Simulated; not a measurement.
The cost of calculations on Zr32PO62

The system is a supercell of composition Zr32PO62 with a charge of +2 per cell. A run at the HSE06 level (95 atoms, 1×1×1 shifted k mesh) needed 63 s, on one NVIDIA GB200 GPU and 8 threads of an Arm Neoverse V2.

Cell: 95 atoms, edges of 10.256, 10.423 and 10.590 Å, angles of 90°, 99.6° and 90°, 11.75 Å³ per atom. Single point with forces, populations and analysis of states, computed with an electronic-structure code. Settings: plane waves to 420 eV with PAW; a 1×1×1 shifted k mesh; spin-polarised; symmetry off. HSE06 took 63 s on one NVIDIA GB200 GPU and 8 threads of an Arm Neoverse V2. Result: gap 2.08 eV, largest force 0.336 eV/Å, net moment 1.00 μB.

Starting cell: 95 atoms, edges of 10.256, 10.423 and 10.590 Å, angles of 90°, 99.6° and 90°, 11.75 Å³ per atom. Its atoms' positions may differ from those above. Relaxation of the atoms, run with an electronic-structure code. Further output: populations. Settings: plane waves to 420 eV with PAW; a 1×1×1 shifted k mesh; spin-polarised; symmetry off. PBEsol took 11 s on one NVIDIA GB200 GPU and 8 threads of an Arm Neoverse V2. Result: gap 0.74 eV, net moment 1.00 μB.

The HSE06 run was launched with:
    dft run in.yaml --threads 8 --pin off --max-ram 118750MiB --runs-dir r --events-out ev --progress --plain --backend cuda --devices 0, --max-vram 170GiB

Each time is the wall time of a single run on a shared host, where other jobs can slow it. Other jobs may have used the GPU too. The times of the program are those of a development build of December 2026. With spin, its times can include a search for a lower state. Gaps lie between the cell's highest filled and lowest empty level on the k mesh. Results belong to these settings; their convergence is not shown here.
